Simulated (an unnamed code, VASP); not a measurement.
Timings for NiCd: revPBE and r²SCAN

The system is a crystal of composition NiCd. A run at the r²SCAN level (2 atoms, 8×8×8 k mesh) finished in 1.8 min in VASP, with 1 MPI rank on an AMD EPYC 7R43 (Zen 3).

Cell: 2 atoms, space group Pm-3m, edges of 3.375 Å, angles of 90°, 19.22 Å³ per atom. Single points, run with VASP 6.6.1. Settings: no spin polarisation.

Method  Basis                 k mesh  Gap (eV)  Pressure (GPa)  Wall time  Hardware                           Notes
revPBE  PAW (Cd, Ni), 600 eV  5×5×5   none      −12.1           8.9 s      1 MPI rank, AMD EPYC 7R13 (Zen 3)
r²SCAN  PAW (Cd, Ni), 660 eV  8×8×8   none      −17.5           1.8 min    1 MPI rank, AMD EPYC 7R43 (Zen 3)  also fields on a grid

No ratio is drawn from the two times, since the runs differ in hardware and settings. The time of r²SCAN includes a first step with PBE, which took 22 s. A busy host probably lengthened the runs of revPBE and r²SCAN.

Starting cell: 2 atoms, space group Pm-3m, edges of 3.018 Å, angles of 90°, 13.74 Å³ per atom. Relaxation of cell and atoms, run with the unnamed code. Settings: plane waves to 500 eV with PAW; a 6×6×6 k mesh; no spin polarisation; r²SCAN. Result: relaxed volume 14.64 Å³/atom, no gap.

Each step of the r²SCAN (VASP) run was launched with:
    mpirun -np 1 vasp_std > vasp.out

Each time is the wall time of a single run on a host shared with other jobs, which makes it rough. The unnamed code was a development build of December 2026. The results hold for the settings shown, and need not be converged.
